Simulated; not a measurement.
# Mo3H at 2 levels of theory: results, times and hardware

The system is a crystal of composition Mo3H. A run at the r²SCAN level (4 atoms, 14×14×6 k mesh) needed 2.2 min, on 1 thread of an Arm Neoverse V2. Every run below took under five minutes.

Cell: 4 atoms, space group C2/m, edges of 2.773, 2.773 and 7.104 Å, angles of 100.3°, 100.3° and 68.8°, 12.44 Å³ per atom. Single points with forces, stress, bands on a path, DOS, Bader charges and populations, computed with an electronic-structure code. Settings: a 14×14×6 k mesh; no spin polarisation. Each run used 1 thread of an Arm Neoverse V2.
- PBE (plane waves to 420 eV with PAW): 71 s; no gap, pressure 0.0 GPa, largest force 0.000 eV/Å
- r²SCAN (plane waves to 500 eV with PAW; also fields on a grid): 2.2 min; no gap, pressure −2.6 GPa, largest force 0.045 eV/Å

No cost ratio is given, since the runs differ in settings.

The r²SCAN run was launched with `dft run input.yaml --threads 1 --pin off --max-ram 2560MiB --backend cpu --events-out ev --progress --plain --runs-dir out`.

Times are wall-clock times, each measured once on a host shared with other jobs, which makes it rough. The program was a development build of December 2026, and later builds may differ in speed. The results hold for the settings shown, and need not be converged.
